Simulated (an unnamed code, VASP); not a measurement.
PtF2 at 2 levels of theory: results, times and hardware

The system is a crystal of composition PtF2. A run at the r²SCAN level (3 atoms, 13×13×8 k mesh) needed 11 min in VASP, with 1 MPI rank on an Intel Xeon.

Starting cell: 6 atoms, space group P-3m1, edges of 3.948, 3.948 and 5.737 Å, angles of 90°, 90° and 120°, 12.90 Å³ per atom. Relaxation of cell and atoms, computed with the unnamed code. Settings: plane waves to 420 eV with PAW; a 4×4×2 k mesh; no spin polarisation; PBE. Result: relaxed volume 11.01 Å³/atom, no gap.

Another cell: 3 atoms, space group P-3m1, edges of 3.059, 3.059 and 4.129 Å, angles of 90°, 90° and 120°, 11.16 Å³ per atom. Single point with forces, stress and fields on a grid, run with VASP 6.6.1. Settings: plane waves to 660 eV with PAW (F, Pt); a 13×13×8 k mesh; no spin polarisation. r²SCAN took 11 min with 1 MPI rank on an Intel Xeon. Result: no gap, pressure 55.3 GPa, largest force 2.571 eV/Å.

The forces show that the atoms are well away from equilibrium. The time of r²SCAN includes a first step with PBE, which took 3.0 min.

Each step of the r²SCAN run was launched with:
    mpirun -np 1 vasp_std > vasp.out

Each time is the wall time of a single run on a host shared with other jobs, which makes it rough. The 4×4×2 mesh is coarse, and a denser one would cost more. Results belong to these settings; their convergence is not shown here.
